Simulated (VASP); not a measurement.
# How long does r²SCAN take for MgZn4O5?

The system is a crystal of composition MgZn4O5. A run at the r²SCAN level (20 atoms, 8×8×1 k mesh) needed 16 min in VASP, with 1 MPI rank on an Intel Xeon 6975P-C (Granite Rapids).

Cell: 20 atoms, space group P3m1, edges of 3.250, 3.250 and 25.921 Å, angles of 90°, 90° and 120°, 11.85 Å³ per atom. Single points with forces, stress and field gradients, run with VASP 6.6.1. Settings: plane waves to 520 eV with PAW (Mg, O, Zn); an 8×8×1 k mesh; no spin polarisation. Each one ran with 1 MPI rank on an Intel Xeon 6975P-C (Granite Rapids).
- PBE: 3.2 min; gap 1.01 eV, pressure 5.8 GPa, largest force 0.133 eV/Å
- r²SCAN: 16 min; gap 1.44 eV, pressure 0.1 GPa, largest force 0.039 eV/Å

No ratio is drawn from the two times, since the runs differ in settings. From PBE to r²SCAN the gap goes from 1.01 to 1.44 eV. The time of r²SCAN includes a first step with PBE, which took 3.4 min.

Each step of the r²SCAN run was launched with `mpirun -np 1 vasp_std > vasp.out`.

Times are wall-clock times, each measured once on a host shared with other jobs, which makes it rough. Gaps are read on the k mesh, which can miss the band edges. The results hold for the settings shown, and need not be converged.
